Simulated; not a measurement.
# The cost of calculations on C3H10AlO

C3H10AlO has 15 atoms, and is taken here as neutral and with spin multiplicity 2. A run at the CCSD(T)/def2-SVP level (124 basis functions) took 21 s, on 8 threads of an Arm Neoverse V2. Every run below took under a minute.

Neighbour distances: Al–O 1.73 Å, Al–C 1.96 to 1.97 Å, O–H 0.96 Å, C–H 1.09 to 1.11 Å. No bond of normal length joins C2H7AlO and CH3, which come within 2.47 Å. Single points, computed with an electronic-structure code. Settings: def2-SVP (124 functions); unrestricted. Each run used 8 threads of an Arm Neoverse V2.

| Method | Energy (hartree) | Correlation energy (hartree) | Wall time | Notes |
| --- | --- | --- | --- | --- |
| PBE | −437.36611 | – | 1.2 s |  |
| SVWN5 | −435.00465 | – | 0.68 s |  |
| r²SCAN | −437.62929 | – | 2.5 s |  |
| HF | −435.99985 | – | 0.56 s |  |
| B3LYP | −437.79620 | – | 1.4 s |  |
| PBE0-D4 | −437.42949 | – | 1.4 s |  |
| ωB97M-V | −437.63545 | – | 5.4 s |  |
| B2PLYP | −437.42692 | – | 1.6 s | 9 frozen orbitals |
| MP2 | −436.68091 | −0.68106 | 0.66 s | 9 frozen orbitals |
| RPA@PBE | −437.11412 | −1.16453 | 2.7 s | 9 frozen orbitals |
| CCSD(T) | −436.76505 | −0.76521 | 21 s | 9 frozen orbitals |

No ratio to PBE is drawn for the higher levels, because of different settings or searches for a lower state. MP2 gives 89 % of the correlation energy of CCSD(T).

The CCSD(T) run was launched with `dft run run.yaml --threads 8 --pin off --max-ram 17400MiB --events-out events.jsonl --progress --plain --runs-dir runs`.

Times are wall-clock times, each measured once on a host shared with other jobs, which makes it rough. The times of the program are those of a development build of December 2026. Unless noted, its times include a search for a lower state from other starts. Results belong to these settings; their convergence is not shown here.
